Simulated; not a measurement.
TaH2O at 10 levels of theory: results, times and hardware

TaH2O has 4 atoms, and is taken here with a charge of +1 and with spin multiplicity 3, which need not be its ground state. A run at the CCSDT(Q)/def2-SVP level (56 basis functions) needed 7.1 min, on 1 thread of an Arm Neoverse V1.

Neighbour distances: Ta–O 2.06 Å, O–H 0.97 Å. Single points, run with an electronic-structure code. Settings: def2-SVP (56 functions); core potential. Each run used 1 thread of an Arm Neoverse V1.

Method     Energy (hartree)  Correlation energy (hartree)  Wall time  Notes
PBE        −132.93109        –                             22 s       unrestricted
r²SCAN     −132.98186        –                             1.8 min    unrestricted; also forces
HF         −132.05510        –                             9.5 s      unrestricted
B3LYP      −133.01164        –                             34 s       unrestricted
CAM-B3LYP  −132.91525        –                             41 s       unrestricted
ωB97X-V    −132.92135        –                             3.3 min    unrestricted
B2PLYP     −132.73389        –                             62 s       5 frozen orbitals; unrestricted
RPA@PBE    −132.45108        −0.41863                      32 s       5 frozen orbitals; unrestricted
CCSD(T)    −132.32146        −0.28090                      1.8 min    5 frozen orbitals; restricted open-shell; also forces
CCSDT(Q)   −132.32399        −0.28342                      7.1 min    5 frozen orbitals; restricted open-shell

No ratio to PBE is drawn for the higher levels, because of different settings or searches for a lower state. ⟨S²⟩ of the unrestricted determinant reaches 2.76, against 2.00 for a pure spin state. CCSDT(Q) lies 2.53 millihartree below CCSD(T).

The CCSDT(Q) run was launched with:
    dft run in.yaml --threads 1 --pin off --events-out ev --progress --plain --max-ram 2393MiB

Times are wall-clock times, each measured once on a host shared with other jobs, which makes it rough. The times of the program are those of a development build of December 2026. Unless noted, its times include a search for a lower state from other starts. Results belong to these settings; their convergence is not shown here.
